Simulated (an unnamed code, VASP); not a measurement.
# How long does r²SCAN take for ScBiF6?

The system is a crystal of composition ScBiF6. A relaxation of cell and atoms at the r²SCAN+rVV10 level (8 atoms, 6×6×6 k mesh) finished in 74 min in VASP, with 1 MPI rank on an Intel Xeon (Emerald Rapids).

Starting cell: 8 atoms, space group R-3m, edges of 4.695 Å, angles of 88.6°, 12.93 Å³ per atom. Relaxation of cell and atoms, computed with VASP 6.6.1. Settings: plane waves to 660 eV with PAW (Bi_d, F, Sc_sv); a 6×6×6 k mesh; no spin polarisation. r²SCAN+rVV10 took 74 min with 1 MPI rank on an Intel Xeon (Emerald Rapids). Result: relaxed volume 12.71 Å³/atom, gap 3.06 eV.

The time of r²SCAN+rVV10 includes a first relaxation with PBE, which took 14 min.

Starting cell: 8 atoms, space group P1, edges of 4.697, 4.624 and 4.694 Å, angles of 90.6°, 88.7° and 89.3°, 12.74 Å³ per atom. Relaxation of cell and atoms, computed with the unnamed code. Settings: plane waves to 420 eV with PAW; a 4×4×4 k mesh; no spin polarisation; PBEsol. Result: relaxed volume 14.12 Å³/atom, gap 5.17 eV.

Each step of the r²SCAN+rVV10 run was launched with `mpirun -np 1 vasp_std > vasp.out`.

Times are wall-clock times, each measured once on a shared host, where other jobs can slow it. The unnamed code was a development build of December 2026. Gaps are read on the k mesh, which can miss the band edges. Results belong to these settings; their convergence is not shown here.
